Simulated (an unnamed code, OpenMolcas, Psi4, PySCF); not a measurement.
# What PBE and full CI cost for RbLi

RbLi (SMILES [Li][Rb]) has 2 atoms, and is taken here as neutral and with spin multiplicity 1. A run at the full CI/STO-3G level (27 basis functions) needed 5.1 s in the unnamed code, on 1 thread of an Arm Neoverse V1.

Neighbour distances: Rb–Li 3.55 Å. Single points, computed with the unnamed code.

| Method | Basis | Energy (hartree) | Correlation energy (hartree) | HOMO–LUMO gap (eV) | Wall time | Hardware | Notes |
| --- | --- | --- | --- | --- | --- | --- | --- |
| BLYP | STO-3G (27 functions) | −2916.39331 | – | – | 2.0 s | 1 thread, Arm Neoverse V1 |  |
| PBE | STO-3G (27 functions) | −2916.00882 | – | – | 2.0 s | 1 thread, Arm Neoverse V1 |  |
| r²SCAN | STO-3G (27 functions) | −2916.56190 | – | – | 5.4 s | 1 thread, Arm Neoverse V1 |  |
| HF | STO-3G (27 functions) | −2915.02535 | – | 7.07 | 0.16 s | 1 thread, Arm Neoverse V2 |  |
| HSE06 | STO-3G (27 functions) | −2916.24433 | – | – | 3.3 s | 1 thread, Arm Neoverse V1 |  |
| PBE0 | STO-3G (27 functions) | −2916.24293 | – | – | 2.5 s | 1 thread, Arm Neoverse V1 |  |
| ωB97M-V | STO-3G (27 functions) | −2916.59980 | – | – | 46 s | 1 thread, Arm Neoverse V1 |  |
| B2PLYP | STO-3G (27 functions) | −2916.15987 | – | – | 3.6 s | 1 thread, Arm Neoverse V1 | 14 frozen orbitals |
| MP2 | STO-3G (27 functions) | −2915.05833 | −0.03298 | – | 0.26 s | 1 thread, Arm Neoverse V1 | 14 frozen orbitals |
| RPA@PBE | STO-3G (27 functions) | −2915.09547 | −0.08197 | – | 2.6 s | 1 thread, Arm Neoverse V1 | 14 frozen orbitals |
| CCSD(T) | STO-3G (27 functions) | −2915.07765 | −0.05230 | – | 0.34 s | 1 thread, Arm Neoverse V1 | 14 frozen orbitals |
| CCSD(T) | def2-TZVPP (59 functions) | −31.40304 | −0.16933 | – | 1.3 s | 1 thread, Arm Neoverse V2 | no frozen orbitals; core potential |
| CCSDT | STO-3G (27 functions) | −2915.07771 | −0.05236 | – | 0.70 s | 1 thread, Arm Neoverse V1 | 14 frozen orbitals |
| CCSDT(Q) | STO-3G (27 functions) | −2915.07768 | −0.05233 | – | 0.95 s | 1 thread, Arm Neoverse V1 | 14 frozen orbitals |
| CCSDTQ | STO-3G (27 functions) | −2915.07768 | −0.05233 | – | 7.2 s | 1 thread, Arm Neoverse V1 | 14 frozen orbitals |
| full CI | STO-3G (27 functions) | −2915.07768 | – | – | 5.1 s | 1 thread, Arm Neoverse V1 | 14 frozen orbitals |

On like hardware and at like settings, ωB97M-V/STO-3G took about 23 times as long as PBE/STO-3G, B2PLYP/STO-3G about 1.8 times and RPA@PBE/STO-3G about 1.3 times. No ratio to PBE/STO-3G is drawn for some of the others, because of different hardware or settings or searches for a lower state.

The geometry is the same as above. Single points, run with Psi4 1.11. Settings: def2-TZVPP (59 functions); core potential. Each run used 1 thread of an Intel Xeon at 2.5 GHz (Skylake/Cascade Lake).

| Method | Energy (hartree) | Correlation energy (hartree) | HOMO–LUMO gap (eV) | Dipole (D) | Notes |
| --- | --- | --- | --- | --- | --- |
| PBE | −31.56843 | – | 1.08 | 3.23 |  |
| r²SCAN | −31.59468 | – | 1.25 | 4.05 |  |
| HF | −31.23370 | – | 3.99 | 5.10 |  |
| PBE0 | −31.57119 | – | 1.93 | 3.91 | also forces |
| DSD-PBEP86 | −31.46801 | – | – | – | no frozen orbitals; density fitting for correlation |
| MP2 | −31.37751 | −0.14381 | – | – | no frozen orbitals |
| MP3 | −31.39534 | −0.16164 | – | – | no frozen orbitals |
| CCSD(T) | −31.40304 | −0.16933 | – | – | no frozen orbitals |

MP2 gives 85 % of the correlation energy of CCSD(T).

The geometry is the same as above. Single points, computed with PySCF 2.14.0. Settings: STO-3G (27 functions).

| Method | Energy (hartree) | Correlation energy (hartree) | HOMO–LUMO gap (eV) | Dipole (D) | Hardware | Notes |
| --- | --- | --- | --- | --- | --- | --- |
| PBE | −2916.00882 | – | 1.68 | 8.98 | 1 thread, Arm Neoverse V1 |  |
| r²SCAN | −2916.56203 | – | 2.02 | 9.82 | 1 thread, Arm Neoverse V1 |  |
| HF | −2915.02535 | – | 7.07 | 11.34 | 1 thread, AMD EPYC (Zen 3) |  |
| PBE0 | −2916.24293 | – | 2.98 | 9.63 | 1 thread, Arm Neoverse V1 |  |
| B2PLYP | −2916.15987 | – | – | – | 1 thread, Arm Neoverse V1 | 14 frozen orbitals |
| MP2 | −2915.05833 | −0.03298 | – | – | 1 thread, Arm Neoverse V1 | 14 frozen orbitals |
| CISD | −2915.07507 | −0.04972 | – | – | 1 thread, Arm Neoverse V1 | 14 frozen orbitals |
| CCSD(T) | −2915.07765 | −0.05230 | – | – | 1 thread, Arm Neoverse V1 | 14 frozen orbitals |
| CCSDT(Q) | −2915.07768 | −0.05233 | – | – | 1 thread, Arm Neoverse V1 | 14 frozen orbitals |

No ratio to PBE is drawn for the higher levels, because of a very short run.

The geometry is the same as above. Single points, computed with OpenMolcas 26.06. Settings: def2-TZVPP (59 functions); core potential. Hardware for each run: 1 thread of an Arm Neoverse V2.

| Method | Energy (hartree) | Correlation energy (hartree) | HOMO–LUMO gap (eV) | Dipole (D) | Notes |
| --- | --- | --- | --- | --- | --- |
| PBE | −31.56843 | – | 1.08 | 3.23 | also forces |
| r²SCAN | −31.59466 | – | 1.25 | 4.05 | also forces |
| HF | −31.23370 | – | 3.99 | 5.10 | also forces |
| B3LYP | −31.61388 | – | 1.69 | 3.11 | also forces |
| B2PLYP | −31.50888 | – | – | – |  |
| MP2 | −31.37751 | −0.14381 | – | – |  |
| CCSD(T) | −31.40304 | −0.16933 | – | – |  |

The full CI/STO-3G run was launched with `dft run job.yaml --threads 1 --pin off --max-ram 3480MiB --events-out events.jsonl --progress --plain --runs-dir runs`.

Times are wall-clock times, each measured once on a shared host, where other jobs can slow it. The times of the unnamed code are those of a development build of December 2026. Unless noted, its times include a search for a lower state from other starts. The results hold for the settings shown, and need not be converged.
